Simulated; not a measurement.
# C4H9BGeSi: results and run times by method

C4H9BGeSi (SMILES BC1=C[C]([GeH3])=C[SiH2]1) has 16 atoms, and is taken here as neutral and with spin multiplicity 1. A run at the CCSD(T)/def2-SVP level (165 basis functions) needed 2.4 min, on 2 threads of an Intel Xeon at 2.5 GHz (Skylake/Cascade Lake). Every run below took under five minutes.

Neighbour distances include: Ge–C 1.97 Å, Si–C 1.88 to 1.89 Å, C–C 1.36 to 1.48 Å, B–C 1.53 Å. Single points, computed with an electronic-structure code. Each one ran with 2 threads of an Intel Xeon at 2.5 GHz (Skylake/Cascade Lake).

| Method | Basis | Energy (hartree) | Correlation energy (hartree) | Wall time | Notes |
| --- | --- | --- | --- | --- | --- |
| MP2 | def2-TZVPP (371 functions) | −2546.82282 | −1.10774 | 61 s | 19 frozen orbitals |
| CCSD(T) | def2-SVP (165 functions) | −2546.18619 | −1.03305 | 2.4 min | 19 frozen orbitals |

No cost ratio is given, since the runs differ in settings.

Another geometry was used too. Neighbour distances include: Ge–C 1.95 Å, Si–C 1.89 to 1.90 Å, C–C 1.35 to 1.45 Å, B–C 1.53 Å. Single point, computed with an electronic-structure code. Settings: def2-SVP (165 functions); no search from other starts. r²SCAN-D4 took 6.9 s on 2 threads of an Intel Xeon at 2.5 GHz (Skylake/Cascade Lake). Result: energy −2548.48443 hartree, HOMO–LUMO gap 3.17 eV.

The CCSD(T)/def2-SVP run was launched with `dft run input.yaml --threads 2 --pin off --max-ram 5220MiB --events-out events.jsonl --progress --plain --runs-dir runs`.

Each time is the wall time of a single run on a host shared with other jobs, which makes it rough. The program was a development build of December 2026, and later builds may differ in speed. Unless noted, its times include a search for a lower state from other starts. Results belong to these settings; their convergence is not shown here.
